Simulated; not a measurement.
CH5BBrN: results and run times by method

CH5BBrN has 9 atoms, and is taken here as neutral and with spin multiplicity 1. A run at the CCSD(T)/def2-TZVPP level (211 basis functions) took 1.8 min, on 4 threads of an Arm Neoverse V1.

Neighbour distances include: B–Br 1.93 Å, C–N 1.45 Å, B–N 1.38 Å, N–H 1.01 Å. The geometry need not be a minimum. Single points, run with an electronic-structure code. Each one ran with 4 threads of an Arm Neoverse V1.

Method     Basis                       Energy (hartree)  Correlation energy (hartree)  HOMO–LUMO gap (eV)  Wall time  Notes
BLYP-D4    def2-TZVPP (211 functions)  −2694.97395       –                             –                   1.9 s
PBE-D4     def2-TZVPP (211 functions)  −2694.44369       –                             –                   1.7 s
B97M-V     def2-TZVPP (211 functions)  −2694.53241       –                             –                   8.0 s
r²SCAN-D4  def2-TZVPP (211 functions)  −2694.90553       –                             –                   3.8 s
HF         STO-3G (38 functions)       −2663.18397       –                             –                   0.15 s
B3LYP-D4   def2-TZVPP (211 functions)  −2695.04223       –                             –                   2.1 s
PBE0-D4    def2-TZVPP (211 functions)  −2694.55123       –                             7.72                2.4 s
ωB97M-V    def2-TZVPP (211 functions)  −2694.78979       –                             –                   7.5 s
PBE-QIDH   def2-TZVPP (211 functions)  −2694.22161       –                             –                   4.5 s      12 frozen orbitals
MP2        def2-QZVPP (410 functions)  −2693.62422       −1.11477                      –                   19 s       12 frozen orbitals
RPA@PBE    def2-TZVPP (211 functions)  −2693.63472       −1.22466                      –                   4.3 s      12 frozen orbitals
CCSD(T)    def2-TZVPP (211 functions)  −2693.28006       −0.82567                      –                   1.8 min    12 frozen orbitals

With matching settings and hardware, PBE-QIDH/def2-TZVPP took about 2.6 times as long as PBE-D4/def2-TZVPP, RPA@PBE/def2-TZVPP about 2.5 times and CCSD(T)/def2-TZVPP about 62 times. No ratio to PBE-D4/def2-TZVPP is drawn for MP2/def2-QZVPP, since the runs differ in settings.

The CCSD(T)/def2-TZVPP run was launched with:
    dft run in.yaml --threads 4 --pin off --events-out ev --progress --plain --max-ram 9574MiB

Times are wall-clock times, each measured once on a shared host, where other jobs can slow it. The times of the program are those of a development build of December 2026. Unless noted, its times include a search for a lower state from other starts. Results belong to these settings; their convergence is not shown here.
